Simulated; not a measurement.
# Timings for SrNiF6: PBE and r²SCAN

The system is a crystal of composition SrNiF6. A run at the r²SCAN level (8 atoms, 6×6×6 k mesh) needed 26 s, on 1 thread of an Intel Xeon at 2.7 GHz, building on an earlier run.

Cell: 8 atoms, space group R-3, edges of 5.737 Å, angles of 55.5°, 14.94 Å³ per atom. Single points, run with an electronic-structure code. Settings: a 6×6×6 k mesh; no spin polarisation; started from an earlier run. Hardware for each run: 1 thread of an Intel Xeon at 2.7 GHz.
- PBE (plane waves to 420 eV with PAW; also bands on a path): 43 s; gap 1.66 eV
- r²SCAN (plane waves to 500 eV with PAW; also analysis of states): 26 s; gap 2.31 eV

No ratio is drawn from the two times, since the runs differ in settings.

The r²SCAN run was launched with `dft run input.yaml --threads 1 --pin off --max-ram 2560MiB --backend cpu --events-out ev --progress --plain --runs-dir out`.

Times are wall-clock times, each measured once on a host shared with other jobs, which makes it rough. The program was a development build of December 2026, and later builds may differ in speed. Gaps are read on the k mesh, which can miss the band edges. Results belong to these settings; their convergence is not shown here.
